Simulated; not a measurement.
# Timings for C3H3FMgO2: HF and r²SCAN

C3H3FMgO2 has 10 atoms, and is taken here as neutral and with spin multiplicity 1. A run at the r²SCAN-D4/def2-SVP level (117 basis functions) took 3.3 s, on 2 threads of an Arm Neoverse V1. Every run below took under ten seconds.

Neighbour distances include: Mg–F 2.20 Å, Mg–O 1.81 Å, Mg–C 2.15 Å, C–F 1.38 Å. Single points, run with an electronic-structure code. Hardware for each run: 2 threads of an Arm Neoverse V1.
- r²SCAN-D4 (def2-SVP, 117 functions; no search from other starts): 3.3 s; energy −565.90752 hartree, HOMO–LUMO gap 1.78 eV
- HF (STO-3G, 42 functions): 0.24 s; energy −556.77486 hartree

No cost ratio is given, since the runs differ in settings.

The r²SCAN-D4/def2-SVP run was launched with `dft run input.yaml --threads 2 --pin off --max-ram 5220MiB --events-out events.jsonl --progress --plain --runs-dir runs`.

Times are wall-clock times, each measured once on a host shared with other jobs, which makes it rough. The times of the program are those of a development build of December 2026. Unless noted, its times include a search for a lower state from other starts. The results hold for the settings shown, and need not be converged.
